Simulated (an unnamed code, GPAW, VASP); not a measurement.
# As2Se3 at 3 levels of theory: results, times and hardware

The system is a crystal of composition As2Se3. A run at the HSE06 level (10 atoms, 3×3×1 k mesh) needed 7.2 min in VASP, with 1 MPI rank on an Intel Xeon Platinum 8375C (Ice Lake).

Starting cell: 10 atoms, space group C2/m, edges of 3.771, 7.016 and 9.412 Å, angles of 85.2°, 90° and 105.6°, 23.89 Å³ per atom. Relaxation of cell and atoms, computed with the unnamed code. Further output: DOS, populations and fields on a grid. Settings: plane waves to 500 eV with PAW; a 5×5×2 k mesh; no spin polarisation; started from an earlier run. r²SCAN on 2 threads of an Arm Neoverse V2. Result: relaxed volume 25.45 Å³/atom, gap 0.82 eV.

Another cell: 10 atoms, space group C2/m, edges of 3.802, 7.064 and 9.370 Å, angles of 85.2°, 90° and 105.6°, 24.14 Å³ per atom. Single point with forces and stress, computed with VASP 6.6.1. Settings: plane waves to 400 eV with PAW (As, Se); a 3×3×1 k mesh; no spin polarisation. HSE06 (PRECFOCK = Fast) took 7.2 min with 1 MPI rank on an Intel Xeon Platinum 8375C (Ice Lake). Result: gap 1.78 eV, pressure −4.6 GPa, largest force 1.322 eV/Å.

The forces show that the atoms are well away from equilibrium. The time of HSE06 includes a first step with PBE, which took 36 s.

Another cell: 10 atoms, space group C2/m, edges of 7.300, 7.300 and 9.683 Å, angles of 93.4°, 93.4° and 29.7°, 25.49 Å³ per atom. Single point with forces and stress, computed with GPAW 26.7.0. Settings: plane waves to 500 eV with PAW; a 4×4×2 k mesh; no spin polarisation. PBE on 1 thread of an Arm Neoverse V2. Result: gap 0.73 eV, largest force 0.339 eV/Å.

Each step of the HSE06 run was launched with `mpirun -np 1 vasp_std > vasp.out`.

Each time is the wall time of a single run on a shared host, where other jobs can slow it. Gaps are read on the k mesh, which can miss the band edges. The results hold for the settings shown, and need not be converged.
